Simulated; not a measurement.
# The cost of calculations on C3H2AlMg

C3H2AlMg has 7 atoms, and is taken here with a charge of −1 and with spin multiplicity 1. A run at the r²SCAN-D4/def2-SVPD level (121 basis functions) finished in 2.4 s, on 2 threads of an Arm Neoverse V2. Every run below took under ten seconds.

Neighbour distances include: Mg–Al 2.52 Å, Al–C 2.05 to 2.08 Å, Mg–C 2.18 to 2.47 Å, C–C 1.28 to 1.45 Å. Single points, computed with an electronic-structure code. Each one ran with 2 threads of an Arm Neoverse V2.

| Method | Basis | Energy (hartree) | Wall time | Notes |
| --- | --- | --- | --- | --- |
| r²SCAN-D4 | def2-SVPD (121 functions) | −557.56372 | 2.4 s | no search from other starts |
| HF | STO-3G (35 functions) | −548.96528 | 0.12 s |  |

No ratio is drawn from the two times, since the runs differ in settings.

The r²SCAN-D4/def2-SVPD run was launched with `dft run input.yaml --threads 2 --pin off --max-ram 4350MiB --events-out events.jsonl --progress --plain --runs-dir runs`.

Times are wall-clock times, each measured once on a shared host, where other jobs can slow it. The times of the program are those of a development build of December 2026. Unless noted, its times include a search for a lower state from other starts. The results hold for the settings shown, and need not be converged.
